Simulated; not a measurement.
# What PBE and CCSD(T) cost for CH2BO

CH2BO (SMILES B[C+]=O) has 5 atoms, and is taken here with a charge of +1 and with spin multiplicity 1. A run at the CCSD(T)/def2-TZVPP level (121 basis functions) needed 2.4 s, on 2 threads of an Arm Neoverse V1. Every run below took under ten seconds.

Neighbour distances: C–O 1.11 Å, B–C 1.62 Å, B–H 1.18 Å. Single points, computed with an electronic-structure code. Settings: def2-TZVPP (121 functions). Each run used 2 threads of an Arm Neoverse V1.

| Method | Energy (hartree) | Correlation energy (hartree) | HOMO–LUMO gap (eV) | Wall time | Notes |
| --- | --- | --- | --- | --- | --- |
| PBE-D4 | −138.89870 | – | – | 0.75 s |  |
| r²SCAN-D4 | −138.99015 | – | – | 1.4 s |  |
| B3LYP-D4 | −139.08110 | – | – | 0.95 s |  |
| PBE0-D4 | −138.90327 | – | 6.88 | 0.80 s |  |
| ωB97M-V | −139.02614 | – | – | 2.7 s |  |
| CCSD(T) | −138.79657 | −0.47941 | – | 2.4 s | 3 frozen orbitals |

With matching settings and hardware, ωB97M-V took about 1.8 times as long as r²SCAN-D4, and CCSD(T) about 1.7 times. No ratio to r²SCAN-D4 is drawn for B3LYP-D4 or PBE0-D4, because of a very short run.

The CCSD(T) run was launched with `dft run in.yaml --threads 2 --pin off --events-out ev --progress --plain --max-ram 4352MiB`.

Times are wall-clock times, each measured once on a shared host, where other jobs can slow it. The times of the program are those of a development build of December 2026. Unless noted, its times include a search for a lower state from other starts. Results belong to these settings; their convergence is not shown here.
